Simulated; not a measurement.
# What r²SCAN and CCSD(T) cost for C2H9OSi

C2H9OSi (SMILES C[SiH](C)[OH2+]) has 13 atoms, and is taken here with a charge of +1 and with spin multiplicity 1. A run at the CCSD(T)/def2-SVP level (105 basis functions) finished in 5.4 s, on 2 threads of an Arm Neoverse V2.

Neighbour distances include: Si–O 1.92 Å, Si–C 1.85 Å, Si–H 1.49 Å, O–H 0.98 Å. Single points, computed with an electronic-structure code. Each run used 2 threads of an Arm Neoverse V2.

| Method | Basis | Energy (hartree) | Correlation energy (hartree) | HOMO–LUMO gap (eV) | Wall time | Notes |
| --- | --- | --- | --- | --- | --- | --- |
| PBE0 | def2-TZVPD (238 functions) | −445.89517 | – | 8.52 | 6.0 s | also forces |
| MP2 | def2-TZVPP (261 functions) | −445.37736 | −0.72314 | – | 3.9 s | 8 frozen orbitals |
| CCSD(T) | def2-SVP (105 functions) | −445.01821 | −0.65107 | – | 5.4 s | 8 frozen orbitals |

No ratio to PBE0/def2-TZVPD is drawn for MP2/def2-TZVPP or CCSD(T)/def2-SVP, since the runs differ in settings.

Another geometry was used too. Neighbour distances include: Si–O 2.01 Å, Si–C 1.88 Å, Si–H 1.46 Å, O–H 0.97 Å. Single point, computed with an electronic-structure code. Settings: def2-SVP (105 functions); no search from other starts. r²SCAN-D4 took 1.5 s on 2 threads of an Arm Neoverse V2. Result: energy −445.79436 hartree.

The CCSD(T)/def2-SVP run was launched with `dft run input.yaml --threads 2 --pin off --max-ram 4350MiB --events-out events.jsonl --progress --plain --runs-dir runs`.

Each time is the wall time of a single run on a shared host, where other jobs can slow it. The program was a development build of December 2026, and later builds may differ in speed. Unless noted, its times include a search for a lower state from other starts. The results hold for the settings shown, and need not be converged.
